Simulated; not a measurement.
# Timings for In4H4Se4: PBE, PBE0 and more

In4H4Se4 has 12 atoms, and is taken here with a charge of −1 and with spin multiplicity 2. A run at the PBE0-D4/def2-TZVP level (416 basis functions) needed 26 s, on one NVIDIA H100 GPU and 2 threads of an AMD EPYC 7R13 (Zen 3). Every run below took under a minute.

Neighbour distances: In–Se 2.70 Å, In–H 1.73 Å. Single points, computed with an electronic-structure code. Settings: def2-TZVP (416 functions); unrestricted; no search from other starts; density fitting; core potential. Each run used one NVIDIA H100 GPU and 2 threads of an AMD EPYC 7R13 (Zen 3).
- PBE-D4 (started from an earlier run): 12 s; energy −10368.15808 hartree
- HF (started from an earlier run): 15 s; energy −10358.89304 hartree
- PBE0-D4: 26 s; energy −10368.45982 hartree

No ratio to PBE-D4 is drawn for PBE0-D4, since the runs differ in settings. The highest filled level lies above zero in at least one run, where the extra charge is then held only by the finite basis.

The PBE0-D4 run was launched with `dft run in.yaml --threads 2 --pin off --events-out ev --progress --plain --max-ram 32768MiB --backend cuda --devices 0, --max-vram 18GiB`.

Each time is the wall time of a single run on a host shared with other jobs, which makes it rough. Other jobs may have used the GPU too. The times of the program are those of a development build of December 2026. The results hold for the settings shown, and need not be converged.
